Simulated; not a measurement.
CH2OZn: results and run times by method

CH2OZn has 5 atoms, and is taken here as neutral and with spin multiplicity 3, which need not be its ground state. A run at the B3LYP/ANO-RCC-VTZP level (147 basis functions) took 12 s, on 2 threads of an Arm Neoverse V2. Every run below took under a minute.

Neighbour distances: C–O 1.20 Å, C–H 1.11 Å. No bond of normal length joins CH2O and Zn, which come within 3.34 Å. Single points, run with an electronic-structure code. Hardware for each run: 2 threads of an Arm Neoverse V2.

Method              Basis                         Energy (hartree)  Wall time  Notes
B3LYP               ANO-RCC-VTZP (147 functions)  −1910.49135       12 s       restricted open-shell
revPBE0-D3(BJ)-ATM  def2-mTZVP (82 functions)     −1893.61979       6.5 s      unrestricted

No ratio is drawn from the two times, since the runs differ in settings.

The B3LYP/ANO-RCC-VTZP run was launched with:
    dft run in.yaml --threads 2 --pin off --events-out ev --progress --plain --max-ram 4352MiB

Times are wall-clock times, each measured once on a host shared with other jobs, which makes it rough. The times of the program are those of a development build of December 2026. Unless noted, its times include a search for a lower state from other starts. Results belong to these settings; their convergence is not shown here.
